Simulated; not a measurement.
CH7BSn at 3 levels of theory: results, times and hardware

CH7BSn (SMILES B[CH2][SnH3]) has 10 atoms, and is taken here as neutral and with spin multiplicity 1. A run at the CCSD(T)/def2-TZVP level (154 basis functions) finished in 79 s, on 2 threads of an AMD EPYC (Zen 3). Every run below took under five minutes.

Neighbour distances include: Sn–C 2.26 Å, B–C 1.53 Å, Sn–H 1.73 Å, C–H 1.11 Å. Single points, run with an electronic-structure code. Settings: core potential. Each one ran with 2 threads of an AMD EPYC (Zen 3).

Method   Basis                       Energy (hartree)  Correlation energy (hartree)  HOMO–LUMO gap (eV)  Dipole (D)  Wall time  Notes
PBE0     def2-TZVPD (193 functions)  −281.35548        –                             7.06                1.32        14 s       also forces
CCSD(T)  def2-TZVP (154 functions)   −280.61958        −0.66074                      –                   –           79 s       6 frozen orbitals

No ratio is drawn from the two times, since the runs differ in settings.

Another geometry was used too. Neighbour distances include: Sn–C 2.18 Å, B–C 1.54 Å, Sn–H 1.67 Å, C–H 1.09 Å. Single point, computed with an electronic-structure code. Settings: def2-SVP (89 functions); no search from other starts; core potential. r²SCAN-D4 took 3.9 s on 2 threads of an AMD EPYC (Zen 3). Result: energy −281.38691 hartree.

The CCSD(T)/def2-TZVP run was launched with:
    dft run input.yaml --threads 2 --pin off --max-ram 4350MiB --events-out events.jsonl --progress --plain --runs-dir runs

Times are wall-clock times, each measured once on a host shared with other jobs, which makes it rough. The program was a development build of December 2026, and later builds may differ in speed. Unless noted, its times include a search for a lower state from other starts. The results hold for the settings shown, and need not be converged.
